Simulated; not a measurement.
# The cost of calculations on CH11NOSi

CH11NOSi has 15 atoms, and is taken here as neutral and with spin multiplicity 1. A run at the CCSD(T)/def2-TZVPP level (289 basis functions) needed 2.4 min, on 8 threads of an Arm Neoverse V1. Every run below took under five minutes.

Neighbour distances include: Si–N 1.87 Å, Si–C 1.87 Å, Si–H 1.48 to 1.52 Å, O–H 0.96 Å. No bond of normal length joins CH8NSi, H, H and HO, which come within 1.00 Å. The geometry comes from a search for a transition state. Single points, computed with an electronic-structure code. Each run used 8 threads of an Arm Neoverse V1.

| Method | Basis | Energy (hartree) | Correlation energy (hartree) | HOMO–LUMO gap (eV) | Wall time | Notes |
| --- | --- | --- | --- | --- | --- | --- |
| LDA | def2-TZVPP (289 functions) | −461.63884 | – | – | 0.90 s |  |
| PBE-D4 | def2-TZVPP (289 functions) | −463.87320 | – | – | 1.4 s |  |
| B97M-V | def2-TZVPP (289 functions) | −464.11906 | – | – | 5.5 s |  |
| r²SCAN-D4 | def2-TZVPP (289 functions) | −464.10907 | – | – | 2.7 s |  |
| HF | STO-3G (35 functions) | −456.81487 | – | – | 0.10 s |  |
| B3LYP-D4 | def2-TZVPP (289 functions) | −464.27843 | – | – | 1.7 s |  |
| PBE0-D4 | def2-TZVPP (289 functions) | −463.91178 | – | 6.65 | 1.9 s |  |
| ωB97M-V | def2-TZVPP (289 functions) | −464.10314 | – | – | 5.5 s |  |
| B2PLYP | def2-TZVPP (289 functions) | −463.95987 | – | – | 3.5 s | 8 frozen orbitals |
| MP2 | def2-QZVPP (571 functions) | −463.44715 | −0.92040 | – | 18 s | 8 frozen orbitals |
| RPA@PBE | def2-TZVPP (289 functions) | −463.89468 | −1.44175 | – | 3.8 s | 8 frozen orbitals |
| CCSD(T) | def2-TZVPP (289 functions) | −463.44896 | −0.94018 | – | 2.4 min | 8 frozen orbitals |

On like hardware and at like settings, B2PLYP/def2-TZVPP took about 2.6 times as long as PBE-D4/def2-TZVPP, RPA@PBE/def2-TZVPP about 2.8 times and CCSD(T)/def2-TZVPP about 110 times. No ratio to PBE-D4/def2-TZVPP is drawn for MP2/def2-QZVPP, since the runs differ in settings.

The CCSD(T)/def2-TZVPP run was launched with `dft run in.yaml --threads 8 --pin off --events-out ev --progress --plain --max-ram 19148MiB`.

Each time is the wall time of a single run on a host shared with other jobs, which makes it rough. The program was a development build of December 2026, and later builds may differ in speed. Unless noted, its times include a search for a lower state from other starts. Results belong to these settings; their convergence is not shown here.
